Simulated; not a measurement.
Timings for Si12N15: PBE, HSE06 and more

The system is a supercell of composition Si12N15 with a charge of +1 per cell. A run at the HSE06 level (27 atoms, 1×1×1 shifted k mesh) took 14 s, on one NVIDIA H100 GPU and 2 threads of an AMD EPYC 7R13 (Zen 3), building on an earlier run. Every run below took under a minute.

Cell: 27 atoms, edges of 7.663, 7.663 and 5.852 Å, angles of 90°, 90° and 120°, 11.02 Å³ per atom. Single points with forces, computed with an electronic-structure code. Settings: a 1×1×1 shifted k mesh; no spin polarisation. Each run used one NVIDIA H100 GPU and 2 threads of an AMD EPYC 7R13 (Zen 3).

Method  Basis                         Gap (eV)  Largest force (eV/Å)  Wall time  Notes
LDA     PAW (an earlier set), 420 eV  2.90      0.317                 17 s
PBE     PAW (an earlier set), 550 eV  2.95      0.025                 17 s
r²SCAN  PAW (an earlier set), 500 eV  3.31      0.338                 15 s
HSE06   PAW (an earlier set), 420 eV  4.19      0.419                 14 s       started from an earlier run; also populations and analysis of states

No ratio to PBE is drawn for r²SCAN or HSE06, since the runs differ in settings. From LDA to HSE06 the gap goes from 2.90 to 4.19 eV. At one k point in this cell, the results of HSE06 may be off.

Each time is the wall time of a single run on a shared host, where other jobs can slow it. Other jobs may have used the GPU too. The times of the program are those of a development build of December 2026. Gaps lie between the cell's highest filled and lowest empty level on the k mesh. The 1×1×1 mesh is coarse, and a denser one would cost more. The results hold for the settings shown, and need not be converged.
